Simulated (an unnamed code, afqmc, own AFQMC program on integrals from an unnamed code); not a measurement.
# The cost of calculations on WHCl2

WHCl2 has 4 atoms, and is taken here with a charge of +1 and with spin multiplicity 5, which need not be its ground state. A run at the CCSD(T)/def2-TZVPP level (154 basis functions) finished in 76 s in the unnamed code, on one NVIDIA H100 GPU and 1 thread of an AMD EPYC 7R13 (Zen 3).

Neighbour distances: W–Cl 2.25 Å, W–H 1.72 Å. Single points, run with the unnamed code. Settings: unrestricted; core potential.

| Method | Basis | Energy (hartree) | Correlation energy (hartree) | Wall time | Hardware | Notes |
| --- | --- | --- | --- | --- | --- | --- |
| PBE | def2-TZVP (120 functions) | −987.41131 | – | 47 s | 1 thread, AMD EPYC 7R13 (Zen 3) |  |
| r²SCAN | def2-TZVP (120 functions) | −987.72276 | – | 99 s | 1 thread, AMD EPYC 7R13 (Zen 3) |  |
| B3LYP | def2-TZVP (120 functions) | −987.78815 | – | 45 s | 1 thread, AMD EPYC 7R13 (Zen 3) |  |
| PBE0 | def2-TZVP (120 functions) | −987.42218 | – | 23 s | 1 thread, AMD EPYC 7R13 (Zen 3) |  |
| ωB97M-V | def2-TZVP (120 functions) | −987.57624 | – | 76 s | 1 thread, AMD EPYC 7R13 (Zen 3) |  |
| B2PLYP | def2-TZVP (120 functions) | −987.26519 | – | 53 s | 1 thread, AMD EPYC 7R13 (Zen 3) | 14 frozen orbitals |
| MP2 | def2-QZVPP (251 functions) | −986.24431 | −0.52546 | 17 s | 1 × NVIDIA H100 + 1 thread, AMD EPYC 7R13 (Zen 3) | 14 frozen orbitals |
| CCSD(T) | def2-TZVPP (154 functions) | −986.25806 | −0.56801 | 76 s | 1 × NVIDIA H100 + 1 thread, AMD EPYC 7R13 (Zen 3) | 14 frozen orbitals |
| CCSDT(Q) | def2-SVP (73 functions) | −985.77067 | −0.42200 | 94 s | 1 × NVIDIA H100 + 1 thread, AMD EPYC 7R13 (Zen 3) | 14 frozen orbitals |

No ratio to PBE/def2-TZVP is drawn for the higher levels, because of different hardware or settings or searches for a lower state. The T1 diagnostic reaches 0.084, so coupled cluster is less dependable here than usual.

The geometry is the same as above. Single point, computed with afqmc (an in-house AFQMC program). Settings: def2-SVP (73 functions); unrestricted; 20 correlated electrons; integrals made beforehand. AFQMC/CISD (phaseless, with the CISD trial state; statistical error 0.32 millihartree) result: energy −985.76714 hartree.

The CCSD(T)/def2-TZVPP run was launched with `dft run in.yaml --threads 1 --pin off --events-out ev --progress --plain --max-ram 16896MiB --backend cuda --devices 0, --max-vram 18GiB`.

Each time is the wall time of a single run on a shared host, where other jobs can slow it. Other jobs may have used the GPU too. The unnamed code was a development build of December 2026, and later builds may differ in speed. Unless noted, its times include a search for a lower state from other starts. The results hold for the settings shown, and need not be converged.
